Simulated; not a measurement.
# What PBE and r²SCAN cost for Ga2Al

The system is a crystal of composition Ga2Al. A run at the r²SCAN level (3 atoms, 12×12×6 k mesh) finished in 5.8 s, on 1 thread of an Intel Xeon Gold 6455B (Sapphire Rapids). Every run below took under a minute.

Cell: 3 atoms, space group P-3m1, edges of 2.972, 2.972 and 7.033 Å, angles of 90°, 90° and 120°, 17.94 Å³ per atom. Single points with forces and stress, computed with an electronic-structure code. Settings: a 12×12×6 k mesh; no spin polarisation. Each one ran with 1 thread of an Intel Xeon Gold 6455B (Sapphire Rapids).
- PBE (plane waves to 420 eV with PAW; also bands on a path, DOS, Bader charges and populations): 17 s; no gap, pressure 0.0 GPa, largest force 0.001 eV/Å
- r²SCAN (plane waves to 500 eV with PAW): 5.8 s; no gap, pressure −3.3 GPa, largest force 0.010 eV/Å

No ratio is drawn from the two times, since the runs differ in settings.

The r²SCAN run was launched with `dft run input.yaml --threads 1 --pin off --max-ram 2560MiB --backend cpu --events-out ev --progress --plain --runs-dir out`.

Times are wall-clock times, each measured once on a shared host, where other jobs can slow it. The program was a development build of December 2026, and later builds may differ in speed. The results hold for the settings shown, and need not be converged.
